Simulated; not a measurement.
# How long does r²SCAN take for KGeHS2?

KGeHS2 (SMILES [SH]#[Ge][S][K]) has 5 atoms, and is taken here as neutral and with spin multiplicity 3, which need not be its ground state. A run at the r²SCAN-D4/def2-SVP level (97 basis functions) finished in 5.7 s, on 2 threads of an Arm Neoverse V1. Every run below took under ten seconds.

Neighbour distances: Ge–S 2.20 to 2.39 Å, K–S 3.09 Å, S–H 1.33 Å. Single points, run with an electronic-structure code. Settings: unrestricted. Hardware for each run: 2 threads of an Arm Neoverse V1.
- r²SCAN-D4 (def2-SVP, 97 functions; no search from other starts): 5.7 s; energy −3473.27035 hartree
- HF (STO-3G, 50 functions): 2.2 s; energy −3431.74098 hartree

No ratio is drawn from the two times, since the runs differ in settings.

The r²SCAN-D4/def2-SVP run was launched with `dft run input.yaml --threads 2 --pin off --max-ram 4350MiB --events-out events.jsonl --progress --plain --runs-dir runs`.

Each time is the wall time of a single run on a host shared with other jobs, which makes it rough. The times of the program are those of a development build of December 2026. Unless noted, its times include a search for a lower state from other starts. Results belong to these settings; their convergence is not shown here.
